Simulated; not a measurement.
# Timings for AlSiH5O3: PBE, PBE0 and more

AlSiH5O3 has 10 atoms, and is taken here as neutral and with spin multiplicity 3, which need not be its ground state. A run at the PBE0-D4/def2-TZVP level (197 basis functions) needed 17 s, on 2 threads of an AMD EPYC 7R13 (Zen 3).

Neighbour distances: Si–O 1.64 Å, Al–O 1.69 Å, Si–H 1.49 to 1.50 Å, O–H 0.96 Å. Single points, run with an electronic-structure code. Settings: unrestricted; no search from other starts. Each run used 2 threads of an AMD EPYC 7R13 (Zen 3).

| Method | Basis | Energy (hartree) | Wall time | Notes |
| --- | --- | --- | --- | --- |
| PBE-D4 | def2-TZVP (197 functions) | −760.20026 | 9.5 s | started from an earlier run |
| r²SCAN-D4 | def2-TZVP (197 functions) | −760.55486 | 21 s | started from an earlier run |
| PBE0-D4 | def2-TZVP (197 functions) | −760.21927 | 17 s |  |
| PBE0-DH | 6-31G (63 functions) | −759.77192 | 7.0 s | 13 frozen orbitals; density fitting; also forces |

No ratio to PBE-D4/def2-TZVP is drawn for r²SCAN-D4/def2-TZVP, PBE0-D4/def2-TZVP or PBE0-DH/6-31G, because of different settings or a start from an earlier run.

The PBE0-D4/def2-TZVP run was launched with `dft run in.yaml --threads 2 --pin off --events-out ev --progress --plain --max-ram 32768MiB --backend cpu`.

Each time is the wall time of a single run on a host shared with other jobs, which makes it rough. The times of the program are those of a development build of December 2026. The results hold for the settings shown, and need not be converged.
